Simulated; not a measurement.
# K2Te: results and run times by method

K2Te has 3 atoms, and is taken here with a charge of +1 and with spin multiplicity 2. A run at the CCSD(T)/def2-TZVPP level (116 basis functions) took 11 s, on 4 threads of an Arm Neoverse V1, building on an earlier run. Every run below took under a minute.

Neighbour distances: K–Te 3.11 Å. Single points, computed with an electronic-structure code. Settings: unrestricted; core potential. Each one ran with 4 threads of an Arm Neoverse V1.

| Method | Basis | Energy (hartree) | Correlation energy (hartree) | Wall time | Notes |
| --- | --- | --- | --- | --- | --- |
| PBE-D4 | def2-TZVP (116 functions) | −1467.32852 | – | 2.9 s | no search from other starts; started from an earlier run |
| r²SCAN-D4 | def2-TZVP (116 functions) | −1467.81043 | – | 13 s | no search from other starts; started from an earlier run |
| PBE0-D4 | def2-TZVP (116 functions) | −1467.44873 | – | 5.5 s |  |
| CCSD(T) | def2-TZVPP (116 functions) | −1466.03117 | −0.76944 | 11 s | 14 frozen orbitals; no search from other starts; started from an earlier run |

No ratio to PBE-D4/def2-TZVP is drawn for r²SCAN-D4/def2-TZVP, PBE0-D4/def2-TZVP or CCSD(T)/def2-TZVPP, because of different settings or a start from an earlier run.

The CCSD(T)/def2-TZVPP run was launched with `dft run in.yaml --threads 4 --pin off --events-out ev --progress --plain --max-ram 3916MiB`.

Each time is the wall time of a single run on a shared host, where other jobs can slow it. The program was a development build of December 2026, and later builds may differ in speed. Unless noted, its times include a search for a lower state from other starts. The results hold for the settings shown, and need not be converged.
